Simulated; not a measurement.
# The cost of calculations on PdAgO2

The system is a crystal of composition PdAgO2. A run at the r²SCAN level (8 atoms, 6×8×6 k mesh) finished in 2.3 min, on 2 threads of an Arm Neoverse N1. Every run below took under five minutes.

Cell: 8 atoms, space group P2/m, edges of 6.203, 3.024 and 6.352 Å, angles of 90°, 117.5° and 90°, 13.21 Å³ per atom. Single points with forces and stress, run with an electronic-structure code. Settings: no spin polarisation.

| Method | Basis | k mesh | Gap (eV) | Pressure (GPa) | Largest force (eV/Å) | Wall time | Hardware | Notes |
| --- | --- | --- | --- | --- | --- | --- | --- | --- |
| PBE | PAW, 420 eV | 4×6×4 | 0.12 | 4.7 | 0.140 | 12 s | 1 thread, Arm Neoverse V2 |  |
| r²SCAN | PAW, 500 eV | 6×8×6 | 0.29 | −0.1 | 0.078 | 2.3 min | 2 threads, Arm Neoverse N1 | also Bader charges and fields on a grid |

No ratio is drawn from the two times, since the runs differ in hardware and settings.

The r²SCAN run was launched with `dft run input.yaml --threads 2 --pin off --max-ram 4096MiB --backend cpu --events-out ev --progress --plain --runs-dir out`.

Each time is the wall time of a single run on a shared host, where other jobs can slow it. The times of the program are those of a development build of December 2026. Gaps are read on the k mesh, which can miss the band edges. Results belong to these settings; their convergence is not shown here.
